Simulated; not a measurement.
# C11H20GaN: results and run times by method

C11H20GaN has 33 atoms, and is taken here as neutral and with spin multiplicity 1. A run at the MP2/def2-SVP level (300 basis functions) needed 18 s, on 4 threads of an AMD EPYC 7B13 (Zen 3), building on an earlier run.

Neighbour distances include: Ga–N 2.16 Å, Ga–C 2.02 Å, C–N 1.35 Å, C–C 1.40 to 1.54 Å. Single points, run with an electronic-structure code. Settings: no search from other starts. Each one ran with 4 threads of an AMD EPYC 7B13 (Zen 3).

| Method | Basis | Energy (hartree) | Correlation energy (hartree) | HOMO–LUMO gap (eV) | Wall time | Notes |
| --- | --- | --- | --- | --- | --- | --- |
| PBE-D4 | def2-SVP (300 functions) | −2409.31034 | – | 2.13 | 6.0 s | started from an earlier run |
| r²SCAN-D4 | def2-TZVP (540 functions) | −2410.70415 | – | 2.48 | 22 s | started from an earlier run |
| HF | def2-SVP (300 functions) | −2405.29085 | – | – | 4.9 s |  |
| B3LYP-D4 | 6-31G (175 functions) | −2410.49960 | – | 3.77 | 6.5 s |  |
| PBE0-D4 | def2-SVP (300 functions) | −2409.42338 | – | 4.15 | 13 s | started from an earlier run |
| MP2 | def2-SVP (300 functions) | −2407.21113 | −1.92023 | – | 18 s | 21 frozen orbitals; started from an earlier run |

No ratio to PBE-D4/def2-SVP is drawn for the higher levels, because of different settings or a start from an earlier run.

The MP2/def2-SVP run was launched with `dft run in.yaml --threads 4 --pin off --events-out ev --progress --plain --max-ram 6963MiB`.

Times are wall-clock times, each measured once on a host shared with other jobs, which makes it rough. The times of the program are those of a development build of December 2026. Results belong to these settings; their convergence is not shown here.
